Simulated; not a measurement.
# What HF and r²SCAN cost for CH2BrSi

CH2BrSi has 5 atoms, and is taken here with a charge of −1 and with spin multiplicity 1. A run at the r²SCAN-D4/def2-SVPD level (101 basis functions) finished in 2.7 s, on 1 thread of an Arm Neoverse V1.

Neighbour distances: C–Br 1.98 Å, Si–C 1.77 Å, C–H 1.09 Å. No bond of normal length joins CHBrSi and H, which come within 1.86 Å. Single points, computed with an electronic-structure code. Each one ran with 1 thread of an Arm Neoverse V1.
- r²SCAN-D4 (def2-SVPD, 101 functions; no search from other starts): 2.7 s; energy −2902.43421 hartree
- HF (STO-3G, 34 functions): 0.20 s; energy −2868.54878 hartree

No cost ratio is given, since the runs differ in settings.

The r²SCAN-D4/def2-SVPD run was launched with `dft run input.yaml --threads 1 --pin off --max-ram 2610MiB --events-out events.jsonl --progress --plain --runs-dir runs`.

Times are wall-clock times, each measured once on a host shared with other jobs, which makes it rough. The times of the program are those of a development build of December 2026. Unless noted, its times include a search for a lower state from other starts. Results belong to these settings; their convergence is not shown here.
